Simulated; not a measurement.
# C2H10N2Si2: results and run times by method

C2H10N2Si2 has 16 atoms, and is taken here with a charge of +1 and with spin multiplicity 2. A run at the CCSD(T)/def2-SVP level (142 basis functions) finished in 7.5 s, on one NVIDIA H100 GPU and 2 threads of an AMD EPYC 7R13 (Zen 3), building on an earlier run. Every run below took under a minute.

Neighbour distances include: Si–Si 2.54 Å, Si–N 1.75 Å, C–N 1.44 Å, Si–H 1.50 Å. Single points, computed with an electronic-structure code. Settings: unrestricted; no search from other starts.

| Method | Basis | Energy (hartree) | Correlation energy (hartree) | Wall time | Hardware | Notes |
| --- | --- | --- | --- | --- | --- | --- |
| PBE-D4 | def2-TZVP (258 functions) | −770.03865 | – | 7.5 s | 2 threads, AMD EPYC 7R13 (Zen 3) | started from an earlier run |
| PBE0-D4 | def2-TZVP (258 functions) | −770.10960 | – | 24 s | 2 threads, AMD EPYC 7R13 (Zen 3) |  |
| CCSD(T) | def2-SVP (142 functions) | −768.66286 | −0.87920 | 7.5 s | 1 × NVIDIA H100 + 2 threads, AMD EPYC 7R13 (Zen 3) | 14 frozen orbitals; started from an earlier run |

No ratio to PBE-D4/def2-TZVP is drawn for PBE0-D4/def2-TZVP or CCSD(T)/def2-SVP, since the runs differ in hardware or settings. The T1 diagnostic reaches 0.056, so coupled cluster is less dependable here than usual.

The starting geometry is the same as above. Geometry optimisation, computed with an electronic-structure code. Settings: def2-SVP (142 functions); unrestricted; no search from other starts. r²SCAN-D4 took 19 s on 2 threads of an AMD EPYC 7R13 (Zen 3). Result: energy −769.99916 hartree.

The CCSD(T)/def2-SVP run was launched with `dft run in.yaml --threads 2 --pin off --events-out ev --progress --plain --max-ram 32768MiB --backend cuda --devices 0, --max-vram 18GiB`.

Each time is the wall time of a single run on a host shared with other jobs, which makes it rough. Other jobs may have used the GPU too. The program was a development build of December 2026, and later builds may differ in speed. Results belong to these settings; their convergence is not shown here.
